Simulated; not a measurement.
Os4 at 7 levels of theory: results, times and hardware

Os4 has 4 atoms, and is taken here with a charge of +1 and with spin multiplicity 6, which need not be its ground state. A run at the RPA@PBE/def2-TZVP level (160 basis functions) finished in 14 s, on 4 threads of an Arm Neoverse V1, building on an earlier run. Every run below took under five minutes.

Neighbour distances: Os–Os 2.27 to 3.24 Å. Single points, run with an electronic-structure code. Settings: def2-TZVP (160 functions); unrestricted; no search from other starts; core potential; started from an earlier run. Hardware for each run: 4 threads of an Arm Neoverse V1.

Method     Energy (hartree)  Correlation energy (hartree)  Wall time  Notes
PBE-D4     −362.69090        –                             9.5 s
r²SCAN-D4  −362.63280        –                             16 s
HSE06-D4   −362.37006        –                             22 s
PBE0-D4    −362.36635        –                             22 s
ωB97M-V    −361.93557        –                             2.1 min
MP2        −360.68128        −1.65203                      14 s       no frozen orbitals
RPA@PBE    −361.20593        −2.45329                      14 s       no frozen orbitals

No ratio to PBE-D4 is drawn for the higher levels, because of a start from an earlier run. ⟨S²⟩ of the unrestricted determinant reaches 11.72, against 8.75 for a pure spin state.

The RPA@PBE run was launched with:
    dft run in.yaml --threads 4 --pin off --events-out ev --progress --plain --max-ram 3916MiB

Each time is the wall time of a single run on a host shared with other jobs, which makes it rough. The program was a development build of December 2026, and later builds may differ in speed. The results hold for the settings shown, and need not be converged.
